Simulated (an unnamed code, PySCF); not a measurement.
# C5H9BO: results and run times by method

C5H9BO (SMILES C=C1CBCOC1) has 16 atoms, and is taken here as neutral and with spin multiplicity 1.

Neighbour distances include: C–O 1.41 to 1.42 Å, C–C 1.32 to 1.51 Å, B–C 1.57 Å, C–H 1.08 to 1.11 Å. Single points, run with the unnamed code. Hardware for each run: 4 threads of an Arm Neoverse V2.

| Method | Basis | Energy (hartree) | Wall time | Notes |
| --- | --- | --- | --- | --- |
| r²SCAN-D4 | def2-SVP (143 functions) | −295.57729 | 1.5 s | no search from other starts |
| HF | STO-3G (44 functions) | −290.46099 | 0.14 s |  |

No cost ratio is given, since the runs differ in settings.

Neighbour distances include: C–O 1.41 to 1.42 Å, C–C 1.32 to 1.51 Å, B–C 1.57 Å, C–H 1.08 to 1.11 Å. NMR calculation with field gradients and fields on a grid, run with PySCF 2.14.0 (with in-house routines). Settings: pcSseg-1 (164 functions); density fitting; PBE0. Result: mean C shielding 95.0 ppm, mean H shielding 27.21 ppm, HOMO–LUMO gap 5.81 eV.

The r²SCAN-D4/def2-SVP run was launched with `dft run input.yaml --threads 4 --pin off --max-ram 7830MiB --events-out events.jsonl --progress --plain --runs-dir runs`.

Each time is the wall time of a single run on a shared host, where other jobs can slow it. The times of the unnamed code are those of a development build of December 2026. Unless noted, its times include a search for a lower state from other starts. Results belong to these settings; their convergence is not shown here.
